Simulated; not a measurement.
The cost of calculations on CH2OSn

CH2OSn (SMILES O=[C]=[SnH2]) has 5 atoms, and is taken here as neutral and with spin multiplicity 1. A run at the CCSD(T)/def2-TZVPP level (140 basis functions) took 42 s, on 1 thread of an Arm Neoverse V1. Every run below took under a minute.

Neighbour distances: Sn–C 2.39 Å, C–O 1.13 Å, Sn–H 1.79 Å. Single points, computed with an electronic-structure code. Settings: core potential. Each run used 1 thread of an Arm Neoverse V1.

Method   Basis                       Energy (hartree)  Correlation energy (hartree)  HOMO–LUMO gap (eV)  Dipole (D)  Wall time  Notes
PBE0     def2-TZVPD (151 functions)  −328.71163        –                             4.69                0.99        5.1 s      also forces
CCSD(T)  def2-TZVPP (140 functions)  −327.98572        −0.72263                      –                   –           42 s       6 frozen orbitals

No ratio is drawn from the two times, since the runs differ in settings.

Another geometry was used too. Neighbour distances: Sn–C 2.53 Å, C–O 1.13 Å, Sn–H 1.80 Å. Single point, computed with an electronic-structure code. Settings: def2-SVP (64 functions); no search from other starts; core potential. r²SCAN-D4 took 1.4 s on 1 thread of an Arm Neoverse V1. Result: energy −328.68435 hartree.

The CCSD(T)/def2-TZVPP run was launched with:
    dft run input.yaml --threads 1 --pin off --max-ram 2610MiB --events-out events.jsonl --progress --plain --runs-dir runs

Each time is the wall time of a single run on a host shared with other jobs, which makes it rough. The times of the program are those of a development build of December 2026. Unless noted, its times include a search for a lower state from other starts. The results hold for the settings shown, and need not be converged.
